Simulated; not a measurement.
# What r²SCAN and PBE0 cost for C2HNSe

C2HNSe (SMILES N#CC=[Se]) has 5 atoms, and is taken here as neutral and with spin multiplicity 3, which need not be its ground state. A run at the PBE0/def2-TZVPD level (177 basis functions) needed 20 s, on 1 thread of an AMD EPYC 7R43 (Zen 3).

Neighbour distances: C–Se 1.76 Å, C–N 1.16 Å, C–C 1.42 Å, C–H 1.10 Å. Single point, computed with an electronic-structure code. Settings: def2-TZVPD (177 functions); unrestricted. PBE0 took 20 s on 1 thread of an AMD EPYC 7R43 (Zen 3). Result: energy −2532.62719 hartree.

Another geometry was used too. Neighbour distances: C–Se 1.76 Å, C–N 1.15 Å, C–C 1.39 Å, C–H 1.09 Å. Single point, computed with an electronic-structure code. Settings: def2-SVP (79 functions); unrestricted; no search from other starts. r²SCAN-D4 took 6.3 s on 1 thread of an AMD EPYC 7R43 (Zen 3). Result: energy −2532.54510 hartree.

The PBE0/def2-TZVPD run was launched with `dft run input.yaml --threads 1 --pin off --max-ram 2610MiB --events-out events.jsonl --progress --plain --runs-dir runs`.

Each time is the wall time of a single run on a host shared with other jobs, which makes it rough. The times of the program are those of a development build of December 2026. Unless noted, its times include a search for a lower state from other starts. Results belong to these settings; their convergence is not shown here.
